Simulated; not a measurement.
# How long does CCSD(T) take for C4H5NO?

C4H5NO (SMILES C=C1CN=CO1) has 11 atoms, and is taken here as neutral and with spin multiplicity 1. A run at the CCSD(T)/def2-TZVPP level (256 basis functions) took 2.4 min, on 4 threads of an Arm Neoverse V2. Every run below took under five minutes.

Neighbour distances: C–O 1.36 to 1.38 Å, C–N 1.26 to 1.46 Å, C–C 1.32 to 1.51 Å, C–H 1.08 to 1.09 Å. Single points, run with an electronic-structure code. Each one ran with 4 threads of an Arm Neoverse V2.

| Method | Basis | Energy (hartree) | Correlation energy (hartree) | HOMO–LUMO gap (eV) | Dipole (D) | Wall time | Notes |
| --- | --- | --- | --- | --- | --- | --- | --- |
| LDA | def2-TZVPP (256 functions) | −283.07955 | – | 4.29 | – | 1.0 s |  |
| BLYP-D4 | def2-TZVPP (256 functions) | −285.41002 | – | 4.32 | – | 1.6 s |  |
| B97M-V | def2-TZVPP (256 functions) | −285.45567 | – | 4.86 | – | 7.0 s |  |
| r²SCAN-D4 | def2-TZVPP (256 functions) | −285.32536 | – | 4.76 | 0.78 | 3.8 s | also forces |
| HSE06-D4 | def2-TZVPP (256 functions) | −285.14433 | – | 5.74 | – | 2.4 s |  |
| PBE0-D4 | def2-TZVPP (256 functions) | −285.15957 | – | 6.52 | – | 2.0 s |  |
| ωB97X-V | def2-TZVPP (256 functions) | −285.39454 | – | 11.04 | – | 6.0 s |  |
| PBE-QIDH | def2-TZVPP (256 functions) | −285.10400 | – | – | – | 4.5 s | 6 frozen orbitals |
| MP2 | def2-QZVPP (492 functions) | −284.91274 | −1.13364 | – | – | 19 s | 6 frozen orbitals |
| RPA@PBE | def2-TZVPP (256 functions) | −285.37753 | −1.67643 | – | – | 4.4 s | 6 frozen orbitals |
| CCSD(T) | def2-TZVPP (256 functions) | −284.90505 | −1.13847 | – | – | 2.4 min | 6 frozen orbitals |

On like hardware and at like settings, PBE-QIDH/def2-TZVPP took about 4.5 times as long as LDA/def2-TZVPP, RPA@PBE/def2-TZVPP about 4.4 times and CCSD(T)/def2-TZVPP about 140 times. No ratio to LDA/def2-TZVPP is drawn for r²SCAN-D4/def2-TZVPP or MP2/def2-QZVPP, since the runs differ in settings.

The CCSD(T)/def2-TZVPP run was launched with `dft run in.yaml --threads 4 --pin off --events-out ev --progress --plain --max-ram 10444MiB`.

Times are wall-clock times, each measured once on a shared host, where other jobs can slow it. The program was a development build of December 2026, and later builds may differ in speed. Unless noted, its times include a search for a lower state from other starts. The results hold for the settings shown, and need not be converged.
